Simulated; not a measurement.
# Cs2ScCl6 at 2 levels of theory: results, times and hardware

The system is a crystal of composition Cs2ScCl6. A relaxation of cell and atoms at the r²SCAN level (9 atoms, 5×5×6 k mesh) needed 5.2 min, on 2 threads of an Arm Neoverse N1, building on an earlier run.

Starting cell: 9 atoms, space group P-3m1, edges of 7.353, 7.353 and 5.961 Å, angles of 90°, 90° and 120°, 31.01 Å³ per atom. Relaxation of cell and atoms, computed with an electronic-structure code. Further output: DOS, Bader charges, populations and fields on a grid. Settings: plane waves to 500 eV with PAW; a 5×5×6 k mesh; no spin polarisation; started from an earlier run. r²SCAN took 5.2 min on 2 threads of an Arm Neoverse N1. Result: relaxed volume 30.80 Å³/atom, no gap.

Starting cell: 9 atoms, space group P-3m1, edges of 7.557, 7.557 and 6.097 Å, angles of 90°, 90° and 60°, 33.51 Å³ per atom. Relaxation of the atoms, run with an electronic-structure code. Further output: DOS, Bader charges, populations and fields on a grid. Settings: plane waves to 420 eV with PAW; a 5×5×6 k mesh; no spin polarisation; started from an earlier run. PBE took 87 s on 2 threads of an Arm Neoverse V1. Result: no gap.

The r²SCAN run was launched with `dft run input.yaml --threads 2 --pin off --max-ram 2560MiB --backend cpu --events-out ev --progress --plain --runs-dir out`.

Times are wall-clock times, each measured once on a host shared with other jobs, which makes it rough. The times of the program are those of a development build of December 2026. The results hold for the settings shown, and need not be converged.
